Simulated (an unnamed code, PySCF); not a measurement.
# What KT2 and PBE0 cost for C2H11NSi2

C2H11NSi2 (SMILES CN[SiH2][SiH2]C) has 16 atoms, and is taken here as neutral and with spin multiplicity 1. An NMR calculation at the PBE0/pcSseg-1 level (154 basis functions) finished in 14 s in PySCF, on 1 thread of an Arm Neoverse V2.

Neighbour distances include: Si–Si 2.34 Å, Si–N 1.74 Å, Si–C 1.89 Å, C–N 1.44 Å. NMR calculations, computed with PySCF 2.14.0 (with in-house routines). Settings: density fitting. Each run used 1 thread of an Arm Neoverse V2.
- KT2 (pcSseg-2, 348 functions): 66 s; mean C shielding 168.5 ppm, mean H shielding 28.74 ppm, HOMO–LUMO gap 4.58 eV
- PBE0 (pcSseg-1, 154 functions; continuum solvent, chloroform): 14 s; mean C shielding 172.4 ppm, mean H shielding 28.93 ppm, HOMO–LUMO gap 7.01 eV

No cost ratio is given, since the runs differ in settings.

Neighbour distances at the start include: Si–Si 2.41 Å, Si–N 1.68 Å, Si–C 1.80 Å, C–N 1.39 Å. Geometry optimisation, computed with the unnamed code. Settings: STO-3G (44 functions), r²SCAN-D4. Result: energy −708.10577 hartree, dipole 1.21 D.

The r²SCAN-D4/STO-3G run was launched with `dft run input.yaml --threads 1 --pin off --max-ram 2048MiB --backend cpu --events-out ev --progress --plain --runs-dir out`.

Times are wall-clock times, each measured once on a shared host, where other jobs can slow it. The unnamed code was a development build of December 2026. Results belong to these settings; their convergence is not shown here.
